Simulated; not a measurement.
Timings for B7: LDA, CCSD(T) and more

B7 has 7 atoms, and is taken here with a charge of +1 and with spin multiplicity 1. A run at the CCSD(T)/def2-TZVPP level (217 basis functions) took 33 s, on 4 threads of an Arm Neoverse V2, building on an earlier run. Every run below took under a minute.

Neighbour distances: B–B 1.58 to 1.69 Å. Single points, computed with an electronic-structure code. Settings: no search from other starts; started from an earlier run. Each run used 4 threads of an Arm Neoverse V2.

Method     Basis                       Energy (hartree)  Correlation energy (hartree)  HOMO–LUMO gap (eV)  Wall time  Notes
LDA        def2-TZVP (217 functions)   −171.45145        –                             2.06                0.90 s
BLYP-D4    def2-TZVP (217 functions)   −173.31514        –                             2.15                1.6 s
r²SCAN-D4  def2-TZVP (217 functions)   −173.25999        –                             2.58                2.8 s
HF         def2-TZVP (217 functions)   −172.17017        –                             9.40                0.90 s
PBE0-D4    def2-TZVP (217 functions)   −173.12895        –                             4.06                1.8 s
MP2        def2-TZVP (217 functions)   −172.81338        −0.64321                      –                   1.7 s      7 frozen orbitals
CCSD(T)    def2-TZVPP (217 functions)  −172.88002        −0.70984                      –                   33 s       7 frozen orbitals

No ratio to LDA/def2-TZVP is drawn for the higher levels, because of different settings or a start from an earlier run.

The CCSD(T)/def2-TZVPP run was launched with:
    dft run in.yaml --threads 4 --pin off --events-out ev --progress --plain --max-ram 4787MiB

Each time is the wall time of a single run on a shared host, where other jobs can slow it. The times of the program are those of a development build of December 2026. Results belong to these settings; their convergence is not shown here.
